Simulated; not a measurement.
# C3H8OSSi: results and run times by method

C3H8OSSi (SMILES C[Si](C)(S)C=O) has 14 atoms, and is taken here as neutral and with spin multiplicity 1. A run at the CCSD(T)/def2-SVP level (132 basis functions) took 9.3 s, on 2 threads of an Intel Xeon 6975P-C (Granite Rapids). Every run below took under ten seconds.

Neighbour distances include: Si–S 2.17 Å, Si–C 1.87 to 1.93 Å, C–O 1.21 Å, S–H 1.35 Å. Single points, computed with an electronic-structure code. Each run used 2 threads of an Intel Xeon 6975P-C (Granite Rapids).

| Method | Basis | Energy (hartree) | Correlation energy (hartree) | Wall time | Notes |
| --- | --- | --- | --- | --- | --- |
| MP2 | def2-TZVPP (320 functions) | −880.76693 | −1.03927 | 8.4 s | 14 frozen orbitals |
| CCSD(T) | def2-SVP (132 functions) | −880.18096 | −0.92083 | 9.3 s | 14 frozen orbitals |

No ratio is drawn from the two times, since the runs differ in settings.

Another geometry was used too. Neighbour distances include: Si–S 2.18 Å, Si–C 1.90 to 1.93 Å, C–O 1.20 Å, S–H 1.32 Å. Single point, run with an electronic-structure code. Settings: def2-SVP (132 functions); no search from other starts. r²SCAN-D4 took 1.4 s on 2 threads of an Intel Xeon 6975P-C (Granite Rapids). Result: energy −881.55212 hartree, HOMO–LUMO gap 3.16 eV.

The CCSD(T)/def2-SVP run was launched with `dft run input.yaml --threads 2 --pin off --max-ram 5220MiB --events-out events.jsonl --progress --plain --runs-dir runs`.

Times are wall-clock times, each measured once on a shared host, where other jobs can slow it. The times of the program are those of a development build of December 2026. Unless noted, its times include a search for a lower state from other starts. Results belong to these settings; their convergence is not shown here.
